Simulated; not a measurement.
# NaSiHSO at 3 levels of theory: results, times and hardware

NaSiHSO has 5 atoms, and is taken here as neutral and with spin multiplicity 1. A run at the CCSD(T)/def2-TZVPP level (161 basis functions) needed 88 s, on 1 thread of an Intel Xeon at 2.5 GHz (Skylake/Cascade Lake). Every run below took under five minutes.

Neighbour distances include: Si–S 2.02 Å, Na–S 2.80 Å, Na–Si 2.78 Å, Si–O 1.58 Å. Single points, run with an electronic-structure code. Each one ran with 1 thread of an Intel Xeon at 2.5 GHz (Skylake/Cascade Lake).

| Method | Basis | Energy (hartree) | Correlation energy (hartree) | HOMO–LUMO gap (eV) | Dipole (D) | Wall time | Notes |
| --- | --- | --- | --- | --- | --- | --- | --- |
| PBE0 | def2-TZVPD (173 functions) | −925.54687 | – | 5.52 | 5.28 | 19 s | also forces |
| CCSD(T) | def2-TZVPP (161 functions) | −924.69265 | −0.74643 | – | – | 88 s | 12 frozen orbitals |

No ratio is drawn from the two times, since the runs differ in settings.

Another geometry was used too. Neighbour distances include: Si–S 2.04 Å, Na–S 2.86 Å, Na–Si 2.77 Å, Si–O 1.53 Å. Single point, computed with an electronic-structure code. Settings: def2-SVP (70 functions); no search from other starts. r²SCAN-D4 took 3.9 s on 1 thread of an Intel Xeon at 2.5 GHz (Skylake/Cascade Lake). Result: energy −925.47064 hartree.

The CCSD(T)/def2-TZVPP run was launched with `dft run input.yaml --threads 1 --pin off --max-ram 2610MiB --events-out events.jsonl --progress --plain --runs-dir runs`.

Times are wall-clock times, each measured once on a shared host, where other jobs can slow it. The program was a development build of December 2026, and later builds may differ in speed. Unless noted, its times include a search for a lower state from other starts. Results belong to these settings; their convergence is not shown here.
